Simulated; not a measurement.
# Timings for C3H6CuF: r²SCAN, CCSD(T) and more

C3H6CuF (SMILES C[C+](C)[Cu-][F]) has 11 atoms, and is taken here as neutral and with spin multiplicity 1. A run at the CCSD(T)/def2-SVP level (117 basis functions) took 34 s, on 2 threads of an Arm Neoverse V1. Every run below took under a minute.

Neighbour distances: Cu–F 1.76 Å, Cu–C 1.83 Å, C–C 1.48 Å, C–H 1.10 to 1.11 Å. Single points, computed with an electronic-structure code. Each run used 2 threads of an Arm Neoverse V1.

| Method | Basis | Energy (hartree) | Correlation energy (hartree) | HOMO–LUMO gap (eV) | Dipole (D) | Wall time | Notes |
| --- | --- | --- | --- | --- | --- | --- | --- |
| PBE0 | def2-TZVPD (253 functions) | −1857.86936 | – | 3.83 | 7.68 | 12 s | also forces |
| MP2 | def2-TZVPP (272 functions) | −1857.16349 | −1.66808 | – | – | 10 s | 9 frozen orbitals |
| CCSD(T) | def2-SVP (117 functions) | −1856.06143 | −1.05920 | – | – | 34 s | 9 frozen orbitals |

No ratio to PBE0/def2-TZVPD is drawn for MP2/def2-TZVPP or CCSD(T)/def2-SVP, since the runs differ in settings.

Another geometry was used too. Neighbour distances: Cu–F 1.68 Å, Cu–C 1.84 Å, C–C 1.48 Å, C–H 1.09 to 1.10 Å. Single point, computed with an electronic-structure code. Settings: def2-SVP (117 functions); no search from other starts. r²SCAN-D4 took 2.8 s on 2 threads of an Arm Neoverse V1. Result: energy −1857.73329 hartree.

The CCSD(T)/def2-SVP run was launched with `dft run input.yaml --threads 2 --pin off --max-ram 4350MiB --events-out events.jsonl --progress --plain --runs-dir runs`.

Times are wall-clock times, each measured once on a host shared with other jobs, which makes it rough. The times of the program are those of a development build of December 2026. Unless noted, its times include a search for a lower state from other starts. The results hold for the settings shown, and need not be converged.
